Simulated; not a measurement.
# What r²SCAN and CCSD(T) cost for C4H8B2

C4H8B2 (SMILES B1C=CCBC1) has 14 atoms, and is taken here as neutral and with spin multiplicity 1. A run at the CCSD(T)/def2-SVP level (124 basis functions) needed 20 s, on 2 threads of an Intel Xeon at 2.7 GHz.

Neighbour distances: C–C 1.36 to 1.51 Å, B–C 1.55 to 1.58 Å, C–H 1.10 to 1.12 Å, B–H 1.21 Å. Single points, run with an electronic-structure code. Each one ran with 2 threads of an Intel Xeon at 2.7 GHz.

| Method | Basis | Energy (hartree) | Correlation energy (hartree) | HOMO–LUMO gap (eV) | Dipole (D) | Wall time | Notes |
| --- | --- | --- | --- | --- | --- | --- | --- |
| PBE0 | def2-SVPD (184 functions) | −206.51105 | – | 6.04 | 1.39 | 7.8 s | also forces |
| MP2 | def2-TZVPP (298 functions) | −206.40108 | −0.84612 | – | – | 14 s | 6 frozen orbitals |
| CCSD(T) | def2-SVP (124 functions) | −206.12354 | −0.78793 | – | – | 20 s | 6 frozen orbitals |

No ratio to PBE0/def2-SVPD is drawn for MP2/def2-TZVPP or CCSD(T)/def2-SVP, since the runs differ in settings.

Another geometry was used too. Neighbour distances: C–C 1.34 to 1.50 Å, B–C 1.54 to 1.58 Å, C–H 1.09 to 1.10 Å, B–H 1.17 Å. Single point, computed with an electronic-structure code. Settings: def2-SVP (124 functions); no search from other starts. r²SCAN-D4 took 3.0 s on 2 threads of an Intel Xeon at 2.7 GHz. Result: energy −206.62719 hartree.

The CCSD(T)/def2-SVP run was launched with `dft run input.yaml --threads 2 --pin off --max-ram 4350MiB --events-out events.jsonl --progress --plain --runs-dir runs`.

Each time is the wall time of a single run on a shared host, where other jobs can slow it. The program was a development build of December 2026, and later builds may differ in speed. Unless noted, its times include a search for a lower state from other starts. The results hold for the settings shown, and need not be converged.
